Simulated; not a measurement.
# ZrN2 at 8 levels of theory: results, times and hardware

ZrN2 has 3 atoms, and is taken here as neutral and with spin multiplicity 7, which need not be its ground state. A run at the RPA@PBE/def2-SVP level (59 basis functions) needed 18 s, on 1 thread of an AMD EPYC 7R13 (Zen 3). Every run below took under five minutes.

Neighbour distances: Zr–N 2.07 Å, N–N 1.13 Å. Single points, run with an electronic-structure code. Settings: def2-SVP (59 functions); unrestricted; core potential. Hardware for each run: 1 thread of an AMD EPYC 7R13 (Zen 3).

| Method | Energy (hartree) | Correlation energy (hartree) | Dipole (D) | Wall time | Notes |
| --- | --- | --- | --- | --- | --- |
| PBE | −156.00618 | – | – | 14 s |  |
| r²SCAN | −156.07816 | – | 0.48 | 64 s | also forces |
| HF | −155.07011 | – | – | 8.0 s |  |
| B3LYP | −156.11071 | – | – | 8.0 s |  |
| BHLYP | −155.94329 | – | – | 23 s |  |
| PBE0 | −155.97020 | – | 0.45 | 5.5 s | also forces |
| B2PLYP | −155.81361 | – | – | 34 s | 6 frozen orbitals |
| RPA@PBE | −155.55915 | −0.57163 | – | 18 s | 6 frozen orbitals |

No ratio to PBE is drawn for the higher levels, because of different settings or searches for a lower state.

The RPA@PBE run was launched with `dft run in.yaml --threads 1 --pin off --events-out ev --progress --plain --max-ram 2816MiB --backend cpu`.

Times are wall-clock times, each measured once on a host shared with other jobs, which makes it rough. The times of the program are those of a development build of December 2026. Unless noted, its times include a search for a lower state from other starts. The results hold for the settings shown, and need not be converged.
